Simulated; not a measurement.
# How long does CCSD(T) take for CMgO2S?

CMgO2S has 5 atoms, and is taken here as neutral and with spin multiplicity 1. A run at the CCSD(T)/def2-TZVP level (162 basis functions) finished in 77 s, on 2 threads of an Arm Neoverse V1.

Neighbour distances include: Mg–S 2.26 Å, C–S 1.98 Å, Mg–O 1.90 Å, Mg–C 2.43 Å. Single points, computed with an electronic-structure code. Each one ran with 2 threads of an Arm Neoverse V1.

| Method | Basis | Energy (hartree) | Correlation energy (hartree) | HOMO–LUMO gap (eV) | Dipole (D) | Wall time | Notes |
| --- | --- | --- | --- | --- | --- | --- | --- |
| PBE0 | def2-TZVPD (198 functions) | −786.52325 | – | 3.13 | 9.74 | 7.2 s | also forces |
| CCSD(T) | def2-TZVP (162 functions) | −785.89339 | −1.02848 | – | – | 77 s | 9 frozen orbitals |

No ratio is drawn from the two times, since the runs differ in settings.

Another geometry was used too. Neighbour distances include: Mg–S 2.24 Å, C–S 1.94 Å, Mg–O 1.87 Å, Mg–C 2.44 Å. Single point, computed with an electronic-structure code. Settings: def2-SVP (78 functions); no search from other starts. r²SCAN-D4 took 1.6 s on 2 threads of an Arm Neoverse V1. Result: energy −786.38848 hartree.

The CCSD(T)/def2-TZVP run was launched with `dft run input.yaml --threads 2 --pin off --max-ram 4350MiB --events-out events.jsonl --progress --plain --runs-dir runs`.

Each time is the wall time of a single run on a host shared with other jobs, which makes it rough. The times of the program are those of a development build of December 2026. Unless noted, its times include a search for a lower state from other starts. The results hold for the settings shown, and need not be converged.
